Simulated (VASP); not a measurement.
# Ca3Mg5O8 at 2 levels of theory: results, times and hardware

The system is a periodic cell of composition Ca3Mg5O8. A run at the HSE06 level (64 atoms, 1×1×1 k mesh) took 7.8 min in VASP, on one NVIDIA H100 GPU and 4 MPI ranks on an AMD EPYC 7R13 (Zen 3).

Cell: 64 atoms, space group P1, edges of 8.911 Å, angles of 90°, 11.06 Å³ per atom. Single points with forces and stress, run with VASP 6.6.1. Settings: plane waves to 520 eV with PAW (Ca_sv, Mg, O); no spin polarisation.
- PBEsol (1×1×1 shifted mesh; symmetry off): 53 min with 1 MPI rank on an Intel Xeon Platinum 8259CL (Cascade Lake); gap 5.02 eV, pressure 0.1 GPa, largest force 0.073 eV/Å
- HSE06 (1×1×1 mesh; PRECFOCK = Fast): 7.8 min on one NVIDIA H100 GPU and 4 MPI ranks on an AMD EPYC 7R13 (Zen 3); gap 5.76 eV, pressure 0.9 GPa, largest force 0.192 eV/Å

No ratio is drawn from the two times, since the runs differ in hardware and settings. The time of HSE06 includes a first step with PBE, which took 2.1 min. A busy host probably lengthened the run of HSE06.

Each step of the HSE06 run was launched with `mpirun -np 4 vasp_gam > vasp.out`.

Each time is the wall time of a single run on a shared host, where other jobs can slow it. Other jobs may have used the GPU too. Gaps are read on the k mesh, which can miss the band edges. The 1×1×1 mesh is coarse, and a denser one would cost more. Results belong to these settings; their convergence is not shown here.
